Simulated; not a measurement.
# The cost of calculations on Al47O73

The system is a supercell of composition Al47O73 with a charge of −2 per cell. A run at the HSE06 level (120 atoms, 1×1×1 shifted k mesh) needed 43 s, on one NVIDIA GB200 GPU and 8 threads of an Arm Neoverse V2. Every run below took under a minute.

Cell: 120 atoms, edges of 9.548, 9.548 and 13.014 Å, angles of 90°, 90° and 120°, 8.56 Å³ per atom. Single point with forces, populations and analysis of states, run with an electronic-structure code. Settings: plane waves to 420 eV with PAW; a 1×1×1 shifted k mesh; spin-polarised; symmetry off. HSE06 took 43 s on one NVIDIA GB200 GPU and 8 threads of an Arm Neoverse V2. Result: gap 3.80 eV, largest force 0.293 eV/Å, net moment 3.00 μB.

Starting cell: 120 atoms, edges of 9.548, 9.548 and 13.014 Å, angles of 90°, 90° and 120°, 8.56 Å³ per atom. Its atoms' positions may differ from those above. Relaxation of the atoms, run with an electronic-structure code. Further output: populations. Settings: plane waves to 420 eV with PAW; a 1×1×1 shifted k mesh; spin-polarised; symmetry off. PBEsol took 8.2 s on one NVIDIA GB200 GPU and 8 threads of an Arm Neoverse V2. Result: gap 1.51 eV, net moment 3.00 μB.

The HSE06 run was launched with `dft run in.yaml --threads 8 --pin off --max-ram 118750MiB --runs-dir r --events-out ev --progress --plain --backend cuda --devices 0, --max-vram 170GiB`.

Each time is the wall time of a single run on a host shared with other jobs, which makes it rough. Other jobs may have used the GPU too. The program was a development build of December 2026, and later builds may differ in speed. With spin, its times can include a search for a lower state. Gaps lie between the cell's highest filled and lowest empty level on the k mesh. The 1×1×1 mesh is coarse, and a denser one would cost more. Results belong to these settings; their convergence is not shown here.
